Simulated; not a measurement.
# The cost of calculations on FeH

FeH has 2 atoms, and is taken here with a charge of +1 and with spin multiplicity 3, which need not be its ground state. A run at the CCSD(T)/def2-SVP level (36 basis functions) finished in 48 s, on 1 thread of an Intel Xeon Platinum 8259CL (Cascade Lake).

Neighbour distances: Fe–H 1.46 Å. Single points, run with an electronic-structure code. Settings: def2-SVP (36 functions). Hardware for each run: 1 thread of an Intel Xeon Platinum 8259CL (Cascade Lake).

| Method | Energy (hartree) | Correlation energy (hartree) | Wall time | Notes |
| --- | --- | --- | --- | --- |
| PBE | −1263.50449 | – | 36 s | unrestricted |
| r²SCAN | −1263.72942 | – | 2.9 min | unrestricted; also forces |
| HF | −1262.47345 | – | 15 s | unrestricted |
| B3LYP | −1263.78556 | – | 31 s | unrestricted |
| PBE0 | −1263.52531 | – | 46 s | unrestricted; also forces |
| ωB97X-V | −1263.60090 | – | 59 s | unrestricted |
| B2PLYP | −1263.44710 | – | 50 s | 9 frozen orbitals; unrestricted |
| RPA@PBE | −1262.71555 | −0.28428 | 41 s | 9 frozen orbitals; unrestricted |
| CCSD(T) | −1262.62243 | −0.17507 | 48 s | 9 frozen orbitals; restricted open-shell; also forces |

No ratio to PBE is drawn for the higher levels, because of different settings or searches for a lower state. ⟨S²⟩ of the unrestricted determinant reaches 3.01, against 2.00 for a pure spin state. The T1 diagnostic reaches 0.098, so coupled cluster is less dependable here than usual. A busy host probably lengthened the runs of PBE, B2PLYP and RPA@PBE.

The CCSD(T) run was launched with `dft run in.yaml --threads 1 --pin off --events-out ev --progress --plain --max-ram 2393MiB`.

Each time is the wall time of a single run on a host shared with other jobs, which makes it rough. The times of the program are those of a development build of December 2026. Unless noted, its times include a search for a lower state from other starts. Results belong to these settings; their convergence is not shown here.
